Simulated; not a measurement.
# The cost of calculations on Si2H2OBr2

Si2H2OBr2 (SMILES O=[Si](Br)[SiH2]Br) has 7 atoms, and is taken here as neutral and with spin multiplicity 1. A run at the r²SCAN-D4/def2-SVP level (124 basis functions) took 3.6 s, on 2 threads of an Intel Xeon Platinum 8259CL (Cascade Lake).

Neighbour distances: Si–Br 2.22 to 2.23 Å, Si–Si 2.30 Å, Si–O 1.50 Å, Si–H 1.46 Å. Single points, run with an electronic-structure code. Each one ran with 2 threads of an Intel Xeon Platinum 8259CL (Cascade Lake).

| Method | Basis | Energy (hartree) | HOMO–LUMO gap (eV) | Wall time | Notes |
| --- | --- | --- | --- | --- | --- |
| r²SCAN-D4 | def2-SVP (124 functions) | −5802.84554 | 3.85 | 3.6 s | no search from other starts |
| HF | STO-3G (61 functions) | −5735.59401 | – | 0.99 s |  |

No ratio is drawn from the two times, since the runs differ in settings.

The r²SCAN-D4/def2-SVP run was launched with `dft run input.yaml --threads 2 --pin off --max-ram 4350MiB --events-out events.jsonl --progress --plain --runs-dir runs`.

Each time is the wall time of a single run on a host shared with other jobs, which makes it rough. The times of the program are those of a development build of December 2026. Unless noted, its times include a search for a lower state from other starts. Results belong to these settings; their convergence is not shown here.
